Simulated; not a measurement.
# C4H6N2O: results and run times by method

C4H6N2O (SMILES COc1cn[nH]c1) has 13 atoms, and is taken here as neutral and with spin multiplicity 1. A run at the CCSD(T)/def2-SVP level (128 basis functions) needed 32 s, on 2 threads of an Intel Xeon at 2.7 GHz. Every run below took under a minute.

Neighbour distances include: C–O 1.35 to 1.41 Å, N–N 1.33 Å, C–N 1.34 to 1.36 Å, C–C 1.39 to 1.42 Å. Single points, run with an electronic-structure code. Hardware for each run: 2 threads of an Intel Xeon at 2.7 GHz.
- MP2 (def2-TZVPP, 301 functions; 7 frozen orbitals): 17 s; energy −340.08822 hartree, correlation energy −1.29126 hartree
- CCSD(T) (def2-SVP, 128 functions; 7 frozen orbitals): 32 s; energy −339.53413 hartree, correlation energy −1.12517 hartree

No ratio is drawn from the two times, since the runs differ in settings.

Another geometry was used too. Neighbour distances include: C–O 1.36 to 1.41 Å, N–N 1.32 Å, C–N 1.32 to 1.35 Å, C–C 1.38 to 1.41 Å. Single point, run with an electronic-structure code. Settings: def2-SVP (128 functions); no search from other starts. r²SCAN-D4 took 2.5 s on 2 threads of an Intel Xeon at 2.7 GHz. Result: energy −340.27887 hartree, HOMO–LUMO gap 5.07 eV.

The CCSD(T)/def2-SVP run was launched with `dft run input.yaml --threads 2 --pin off --max-ram 5220MiB --events-out events.jsonl --progress --plain --runs-dir runs`.

Each time is the wall time of a single run on a shared host, where other jobs can slow it. The program was a development build of December 2026, and later builds may differ in speed. Unless noted, its times include a search for a lower state from other starts. Results belong to these settings; their convergence is not shown here.
